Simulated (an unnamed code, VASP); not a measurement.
# Timings for LaSi23O48: PBE, HSE06 and more

The system is a supercell of composition LaSi23O48 with a charge of −1 per cell. A run at the HSE06 level (72 atoms, 1×1×1 k mesh) needed 17 min in VASP, with 4 MPI ranks on an Intel Xeon Platinum 8375C (Ice Lake).

Cell: 72 atoms, edges of 10.042, 10.042 and 11.019 Å, angles of 90°, 90° and 120°, 13.36 Å³ per atom. Single points with forces and stress, run with VASP 6.6.1. Settings: a 1×1×1 k mesh; no spin polarisation.
- PBE (plane waves to 520 eV with PAW (La, O, Si); also fields on a grid): 7.8 min with 1 MPI rank on an AMD EPYC (Zen 5); largest force 0.128 eV/Å
- r²SCAN (plane waves to 580 eV with PAW (La, O, Si)): 5.7 min on one NVIDIA H100 GPU and 1 MPI rank on an AMD EPYC 7R13 (Zen 3); largest force 0.421 eV/Å
- HSE06 (plane waves to 520 eV with PAW (La, O, Si); PRECFOCK = Fast): 17 min with 4 MPI ranks on an Intel Xeon Platinum 8375C (Ice Lake); largest force 0.538 eV/Å

No ratio to PBE is drawn for r²SCAN or HSE06, since the runs differ in hardware and settings. The times of r²SCAN and HSE06 include a first step with PBE, which took 2.0 min and 3.2 min. A busy host probably lengthened the run of r²SCAN.

Another structure of this composition, at the start: 72 atoms, edges of 9.902, 9.902 and 10.886 Å, angles of 90°, 90° and 120°, 12.84 Å³ per atom. Relaxation of the atoms, run with the unnamed code. Further output: populations and analysis of states. Settings: plane waves to 420 eV with PAW; a 1×1×1 shifted k mesh; no spin polarisation; symmetry off. HSE06 result: gap 7.61 eV.

Each step of the HSE06 (VASP) run was launched with `mpirun -np 4 vasp_gam > vasp.out`.

Times are wall-clock times, each measured once on a shared host, where other jobs can slow it. Other jobs may have used the GPU too. The unnamed code was a development build of December 2026. Gaps lie between the cell's highest filled and lowest empty level on the k mesh. The 1×1×1 mesh is coarse, and a denser one would cost more. Results belong to these settings; their convergence is not shown here.
